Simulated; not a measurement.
# The cost of calculations on C2H6FSi

C2H6FSi (SMILES CC[SiH+]F) has 10 atoms, and is taken here with a charge of +1 and with spin multiplicity 1. A run at the CCSD(T)/def2-SVP level (90 basis functions) took 7.2 s, on 1 thread of an Arm Neoverse V2. Every run below took under a minute.

Neighbour distances include: Si–F 1.58 Å, Si–C 1.82 Å, C–C 1.53 Å, Si–H 1.48 Å. Single points, run with an electronic-structure code. Hardware for each run: 1 thread of an Arm Neoverse V2.
- PBE0 (def2-TZVPD, 211 functions; also forces): 11 s; energy −468.67275 hartree, HOMO–LUMO gap 6.42 eV
- MP2 (def2-TZVPP, 219 functions; 8 frozen orbitals): 6.3 s; energy −468.15883 hartree, correlation energy −0.69698 hartree
- CCSD(T) (def2-SVP, 90 functions; 8 frozen orbitals): 7.2 s; energy −467.74467 hartree, correlation energy −0.60982 hartree

No ratio to PBE0/def2-TZVPD is drawn for MP2/def2-TZVPP or CCSD(T)/def2-SVP, since the runs differ in settings.

Another geometry was used too. Neighbour distances include: Si–F 1.58 Å, Si–C 1.87 Å, C–C 1.55 Å, Si–H 1.44 Å. Single point, run with an electronic-structure code. Settings: def2-SVP (90 functions); no search from other starts. r²SCAN-D4 took 2.7 s on 1 thread of an Arm Neoverse V2. Result: energy −468.54253 hartree.

The CCSD(T)/def2-SVP run was launched with `dft run input.yaml --threads 1 --pin off --max-ram 2610MiB --events-out events.jsonl --progress --plain --runs-dir runs`.

Times are wall-clock times, each measured once on a host shared with other jobs, which makes it rough. The program was a development build of December 2026, and later builds may differ in speed. Unless noted, its times include a search for a lower state from other starts. Results belong to these settings; their convergence is not shown here.
